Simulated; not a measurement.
# How long does MP2 take for AlSi2HF?

AlSi2HF has 5 atoms, and is taken here with a charge of −1 and with spin multiplicity 3, which need not be its ground state. A run at the MP2/def2-TZVPPD level (201 basis functions) took 71 s, on 1 thread of an Arm Neoverse V1.

Neighbour distances: Si–Si 2.21 Å, Al–Si 2.50 Å, Al–F 1.73 Å, Al–H 1.61 Å. Single points, run with an electronic-structure code. Settings: unrestricted. Each one ran with 1 thread of an Arm Neoverse V1.
- PBE0 (def2-TZVPD, 178 functions; also forces): 50 s; energy −921.53221 hartree
- MP2 (def2-TZVPPD, 201 functions; 16 frozen orbitals): 71 s; energy −920.43641 hartree, correlation energy −0.53303 hartree

No ratio is drawn from the two times, since the runs differ in settings.

Another geometry was used too. Neighbour distances: Si–Si 2.30 Å, Al–Si 2.42 Å, Al–F 1.74 Å, Al–H 1.72 Å. Single point, computed with an electronic-structure code. Settings: def2-SVPD (103 functions); unrestricted; no search from other starts. r²SCAN-D4 took 9.9 s on 1 thread of an Arm Neoverse V1. Result: energy −921.46369 hartree.

The MP2/def2-TZVPPD run was launched with `dft run input.yaml --threads 1 --pin off --max-ram 2610MiB --events-out events.jsonl --progress --plain --runs-dir runs`.

Times are wall-clock times, each measured once on a shared host, where other jobs can slow it. The program was a development build of December 2026, and later builds may differ in speed. Unless noted, its times include a search for a lower state from other starts. Results belong to these settings; their convergence is not shown here.
